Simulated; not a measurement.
The cost of calculations on AlSiH3F2

AlSiH3F2 (SMILES [F][AlH][SiH2]F) has 7 atoms, and is taken here as neutral and with spin multiplicity 1. A run at the CCSD(T)/def2-TZVPP level (188 basis functions) finished in 15 s, on 2 threads of an AMD EPYC 9R45 (Zen 5). Every run below took under a minute.

Neighbour distances include: Al–Si 2.46 Å, Si–F 1.61 Å, Al–F 1.65 Å, Si–H 1.49 Å. Single points, computed with an electronic-structure code. Settings: def2-TZVPP (188 functions). Each run used 2 threads of an AMD EPYC 9R45 (Zen 5).

Method     Energy (hartree)  Correlation energy (hartree)  HOMO–LUMO gap (eV)  Wall time  Notes
PBE-D4     −733.16072        –                             –                   0.70 s
r²SCAN-D4  −733.50420        –                             –                   1.3 s
B3LYP-D4   −733.69721        –                             –                   1.1 s
PBE0-D4    −733.21269        –                             5.96                1.1 s
ωB97M-V    −733.54817        –                             –                   2.7 s
CCSD(T)    −732.46041        −0.74547                      –                   15 s       12 frozen orbitals

With matching settings and hardware, ωB97M-V took about 2.1 times as long as r²SCAN-D4, and CCSD(T) about 12 times.

The CCSD(T) run was launched with:
    dft run in.yaml --threads 2 --pin off --events-out ev --progress --plain --max-ram 4352MiB

Each time is the wall time of a single run on a shared host, where other jobs can slow it. The times of the program are those of a development build of December 2026. Unless noted, its times include a search for a lower state from other starts. The results hold for the settings shown, and need not be converged.
